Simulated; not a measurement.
NiAl3 at 3 levels of theory: results, times and hardware

NiAl3 has 4 atoms, and is taken here with a charge of −1 and with spin multiplicity 1. A run at the PBE0-D4/def2-TZVPD level (177 basis functions) finished in 6.5 s, on 2 threads of an Arm Neoverse V2, building on an earlier run.

Neighbour distances: Ni–Al 2.22 Å, Al–Al 2.66 Å. Single points, computed with an electronic-structure code. Settings: def2-TZVPD (177 functions); no search from other starts; started from an earlier run. Each run used 2 threads of an Arm Neoverse V2.

Method     Energy (hartree)  HOMO–LUMO gap (eV)  Wall time
PBE-D4     −2235.10280       0.42                3.8 s
r²SCAN-D4  −2235.61383       0.54                9.0 s
PBE0-D4    −2235.10303       1.70                6.5 s

No ratio to PBE-D4 is drawn for r²SCAN-D4 or PBE0-D4, because of a start from an earlier run. The highest filled level lies above zero in at least one run, where the extra charge is then held only by the finite basis.

The PBE0-D4 run was launched with:
    dft run in.yaml --threads 2 --pin off --events-out ev --progress --plain --max-ram 4352MiB

Each time is the wall time of a single run on a shared host, where other jobs can slow it. The times of the program are those of a development build of December 2026. The results hold for the settings shown, and need not be converged.
